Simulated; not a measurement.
# CH5LiSi: results and run times by method

CH5LiSi has 8 atoms, and is taken here as neutral and with spin multiplicity 1. A run at the r²SCAN-D4/def2-SVP level (66 basis functions) needed 3.0 s, on 1 thread of an Arm Neoverse V1. Every run below took under ten seconds.

Neighbour distances include: Si–C 1.90 Å, Li–Si 2.52 Å, Li–C 2.41 Å, Si–H 1.49 Å. Single points, computed with an electronic-structure code. Each run used 1 thread of an Arm Neoverse V1.
- r²SCAN-D4 (def2-SVP, 66 functions; no search from other starts): 3.0 s; energy −337.80848 hartree
- HF (STO-3G, 24 functions): 0.12 s; energy −333.16532 hartree

No ratio is drawn from the two times, since the runs differ in settings.

The r²SCAN-D4/def2-SVP run was launched with `dft run input.yaml --threads 1 --pin off --max-ram 2610MiB --events-out events.jsonl --progress --plain --runs-dir runs`.

Times are wall-clock times, each measured once on a host shared with other jobs, which makes it rough. The program was a development build of December 2026, and later builds may differ in speed. Unless noted, its times include a search for a lower state from other starts. Results belong to these settings; their convergence is not shown here.
